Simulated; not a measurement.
# Timings for La8InAl7O24: PBE, HSE06 and more

The system is a supercell of composition La8InAl7O24 with a charge of −1 per cell. A run at the HSE06 level (40 atoms, 1×1×1 shifted k mesh) finished in 3.2 min, on 8 threads of an Arm Neoverse V1, building on an earlier run. Every run below took under five minutes.

Cell: 40 atoms, edges of 5.395, 10.789 and 10.789 Å, angles of 60.2°, 11.16 Å³ per atom. Single points with forces, run with an electronic-structure code. Settings: a 1×1×1 shifted k mesh; spin-polarised; total moment held. Each run used 8 threads of an Arm Neoverse V1.

| Method | Basis | Gap (eV) | Largest force (eV/Å) | Net moment (μB) | Wall time | Notes |
| --- | --- | --- | --- | --- | --- | --- |
| PBE | PAW (an earlier set), 550 eV | 0.24 | 0.008 | 1.00 | 12 s |  |
| r²SCAN | PAW (an earlier set), 500 eV | 0.26 | 0.145 | 1.00 | 22 s |  |
| HSE06 | PAW (an earlier set), 420 eV | 0.69 | 0.160 | 1.00 | 3.2 min | started from an earlier run; also populations, field gradients and analysis of states |

No ratio to PBE is drawn for r²SCAN or HSE06, since the runs differ in settings. At one k point in this cell, the results of HSE06 may be off.

The HSE06 run was launched with `dft run input.yaml --threads 8 --pin off --max-ram 18841MiB --backend cpu --events-out ev --progress --plain --runs-dir out`.

Each time is the wall time of a single run on a shared host, where other jobs can slow it. The program was a development build of December 2026, and later builds may differ in speed. With spin, its times can include a search for a lower state. Gaps lie between the cell's highest filled and lowest empty level on the k mesh. The 1×1×1 mesh is coarse, and a denser one would cost more. The results hold for the settings shown, and need not be converged.
